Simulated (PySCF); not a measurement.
# What ωB97X and PBE0 cost for C4H5N

C4H5N (SMILES C#CCN=C) has 10 atoms, and is taken here as neutral and with spin multiplicity 1. A TDDFT calculation at the PBE0/def2-SVPD level (140 basis functions) took 10 s in PySCF, on 1 thread of an Arm Neoverse V1. Every run below took under a minute.

Neighbour distances: C–N 1.25 to 1.44 Å, C–C 1.20 to 1.45 Å, C–H 1.05 to 1.10 Å. TDDFT calculation with polarisability, run with PySCF 2.14.0 (with in-house routines). Settings: def2-SVPD (140 functions); density fitting. PBE0 (6 singlets and 2 triplets) took 10 s on 1 thread of an Arm Neoverse V1. Result: lowest singlet excitation 5.06 eV, HOMO–LUMO gap 7.11 eV.

Another geometry was used too. Neighbour distances: C–N 1.28 to 1.47 Å, C–C 1.22 to 1.47 Å, C–H 1.08 to 1.12 Å. Single point, computed with PySCF 2.14.0 (with in-house routines). Settings: ma-def2-SVP (115 functions); density fitting; continuum solvent, dichloromethane. ωB97X-D3(BJ) took 6.4 s on 1 thread of an Arm Neoverse N1. Result: energy −210.02519 hartree, HOMO–LUMO gap 11.54 eV, dipole 2.68 D.

Each time is the wall time of a single run on a host shared with other jobs, which makes it rough. Results belong to these settings; their convergence is not shown here.
